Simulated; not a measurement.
# What PBE and r²SCAN cost for Zr5CuSn3

The system is a crystal of composition Zr5CuSn3. A run at the r²SCAN level (18 atoms, 5×5×6 k mesh) needed 2.3 min, on 1 thread of an Intel Xeon Platinum 8375C (Ice Lake). Every run below took under five minutes.

Cell: 18 atoms, space group P6_3/mcm, edges of 8.646, 8.646 and 5.879 Å, angles of 90°, 90° and 120°, 21.14 Å³ per atom. Single points with forces and stress, computed with an electronic-structure code. Settings: no spin polarisation.
- PBE (plane waves to 420 eV with PAW; 3×3×4 mesh): 27 s on 1 thread of an Intel Xeon 6975P-C (Granite Rapids); no gap, pressure 1.0 GPa, largest force 0.129 eV/Å
- r²SCAN (plane waves to 500 eV with PAW; 5×5×6 mesh; also populations and field gradients): 2.3 min on 1 thread of an Intel Xeon Platinum 8375C (Ice Lake); no gap, pressure 0.0 GPa, largest force 0.019 eV/Å

No ratio is drawn from the two times, since the runs differ in hardware and settings.

The r²SCAN run was launched with `dft run input.yaml --threads 1 --pin off --max-ram 2560MiB --backend cpu --events-out ev --progress --plain --runs-dir out`.

Times are wall-clock times, each measured once on a shared host, where other jobs can slow it. The times of the program are those of a development build of December 2026. The results hold for the settings shown, and need not be converged.
